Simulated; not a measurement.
# The cost of calculations on CH3ClGe

CH3ClGe (SMILES [CH3][Ge][Cl]) has 6 atoms, and is taken here as neutral and with spin multiplicity 3, which need not be its ground state. A run at the CCSD(T)/def2-TZVPP level (163 basis functions) needed 2.7 min, on 2 threads of an Arm Neoverse V1. Every run below took under five minutes.

Neighbour distances: Ge–Cl 2.18 Å, Ge–C 1.99 Å, C–H 1.10 Å. Single points, computed with an electronic-structure code. Settings: unrestricted. Hardware for each run: 2 threads of an Arm Neoverse V1.
- PBE0 (def2-TZVPD, 164 functions; also forces): 6.6 s; energy −2576.64732 hartree, dipole 2.66 D
- CCSD(T) (def2-TZVPP, 163 functions; 15 frozen orbitals): 2.7 min; energy −2575.12908 hartree, correlation energy −0.63052 hartree

No ratio is drawn from the two times, since the runs differ in settings.

The CCSD(T)/def2-TZVPP run was launched with `dft run input.yaml --threads 2 --pin off --max-ram 4350MiB --events-out events.jsonl --progress --plain --runs-dir runs`.

Times are wall-clock times, each measured once on a shared host, where other jobs can slow it. The times of the program are those of a development build of December 2026. Unless noted, its times include a search for a lower state from other starts. The results hold for the settings shown, and need not be converged.
